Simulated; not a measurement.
# What HF and r²SCAN cost for C2H3AlO

C2H3AlO (SMILES C=[C][O][AlH+]) has 7 atoms, and is taken here with a charge of +1 and with spin multiplicity 2. A run at the r²SCAN-D4/def2-SVP level (75 basis functions) took 4.2 s, on 1 thread of an Arm Neoverse V2. Every run below took under ten seconds.

Neighbour distances include: Al–O 1.74 Å, C–O 1.21 Å, C–C 1.27 Å, Al–H 1.54 Å. Single points, computed with an electronic-structure code. Settings: unrestricted. Hardware for each run: 1 thread of an Arm Neoverse V2.

| Method | Basis | Energy (hartree) | Wall time | Notes |
| --- | --- | --- | --- | --- |
| r²SCAN-D4 | def2-SVP (75 functions) | −395.01880 | 4.2 s | no search from other starts |
| HF | STO-3G (27 functions) | −389.16710 | 0.34 s |  |

No ratio is drawn from the two times, since the runs differ in settings.

The r²SCAN-D4/def2-SVP run was launched with `dft run input.yaml --threads 1 --pin off --max-ram 2610MiB --events-out events.jsonl --progress --plain --runs-dir runs`.

Times are wall-clock times, each measured once on a host shared with other jobs, which makes it rough. The program was a development build of December 2026, and later builds may differ in speed. Unless noted, its times include a search for a lower state from other starts. The results hold for the settings shown, and need not be converged.
